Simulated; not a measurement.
# How long does r²SCAN take for C2H2BrF3?

C2H2BrF3 (SMILES F.FC=C(F)Br) has 8 atoms, and is taken here as neutral and with spin multiplicity 1. A run at the r²SCAN-D4/def2-SVP level (112 basis functions) finished in 3.9 s, on 2 threads of an Intel Xeon at 2.5 GHz (Skylake/Cascade Lake). Every run below took under ten seconds.

Neighbour distances include: C–Br 1.88 Å, C–F 1.33 Å, C–C 1.33 Å, F–H 0.93 Å. No bond of normal length joins C2HBrF2 and HF, which come within 2.10 Å. Single points, computed with an electronic-structure code. Hardware for each run: 2 threads of an Intel Xeon at 2.5 GHz (Skylake/Cascade Lake).

| Method | Basis | Energy (hartree) | Wall time | Notes |
| --- | --- | --- | --- | --- |
| r²SCAN-D4 | def2-SVP (112 functions) | −2950.25401 | 3.9 s | no search from other starts |
| HF | STO-3G (45 functions) | −2914.65451 | 1.0 s |  |

No ratio is drawn from the two times, since the runs differ in settings.

The r²SCAN-D4/def2-SVP run was launched with `dft run input.yaml --threads 2 --pin off --max-ram 4350MiB --events-out events.jsonl --progress --plain --runs-dir runs`.

Times are wall-clock times, each measured once on a shared host, where other jobs can slow it. The times of the program are those of a development build of December 2026. Unless noted, its times include a search for a lower state from other starts. The results hold for the settings shown, and need not be converged.
